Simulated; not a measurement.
# How long does CCSD(T) take for Si2NH5O2Cl2?

Si2NH5O2Cl2 (SMILES O[SiH](Cl)N[SiH](O)Cl) has 12 atoms, and is taken here as neutral and with spin multiplicity 1. A run at the CCSD(T)/def2-TZVPP level (331 basis functions) needed 6.0 s, on one NVIDIA H100 GPU and 2 threads of an AMD EPYC 7R13 (Zen 3). Every run below took under ten seconds.

Neighbour distances include: Si–Cl 2.04 to 2.07 Å, Si–O 1.63 Å, Si–N 1.70 to 1.71 Å, Si–H 1.47 to 1.48 Å. Single points, run with an electronic-structure code. Each run used one NVIDIA H100 GPU and 2 threads of an AMD EPYC 7R13 (Zen 3).

| Method | Basis | Energy (hartree) | Correlation energy (hartree) | HOMO–LUMO gap (eV) | Dipole (D) | Wall time | Notes |
| --- | --- | --- | --- | --- | --- | --- | --- |
| PBE-D4 | def2-TZVPP (331 functions) | −1707.12879 | – | 6.38 | 2.86 | 2.5 s | also forces |
| r²SCAN-D4 | def2-TZVPP (331 functions) | −1707.81733 | – | 7.21 | 2.92 | 3.1 s | also forces |
| B3LYP-D4 | def2-TZVPP (331 functions) | −1708.11435 | – | 8.12 | 2.90 | 2.7 s | also forces |
| PBE0-D4 | def2-TZVPP (331 functions) | −1707.26525 | – | 8.68 | – | 2.2 s |  |
| ωB97X-V | def2-TZVPP (331 functions) | −1707.72963 | – | 13.08 | – | 3.7 s |  |
| B2PLYP | def2-TZVPP (331 functions) | −1707.39097 | – | – | – | 4.0 s | 23 frozen orbitals |
| MP2 | def2-QZVPP (601 functions) | −1705.86300 | −1.41222 | – | – | 4.0 s | 23 frozen orbitals |
| CCSD(T) | def2-TZVPP (331 functions) | −1705.80185 | −1.40568 | – | – | 6.0 s | 23 frozen orbitals |

No ratio to PBE-D4/def2-TZVPP is drawn for the higher levels, because of different settings or a GPU on a shared host.

The CCSD(T)/def2-TZVPP run was launched with `dft run in.yaml --threads 2 --pin off --events-out ev --progress --plain --max-ram 22528MiB --backend cuda --devices 0, --max-vram 18GiB`.

Times are wall-clock times, each measured once on a shared host, where other jobs can slow it. Other jobs may have used the GPU too. The program was a development build of December 2026, and later builds may differ in speed. Unless noted, its times include a search for a lower state from other starts. Results belong to these settings; their convergence is not shown here.
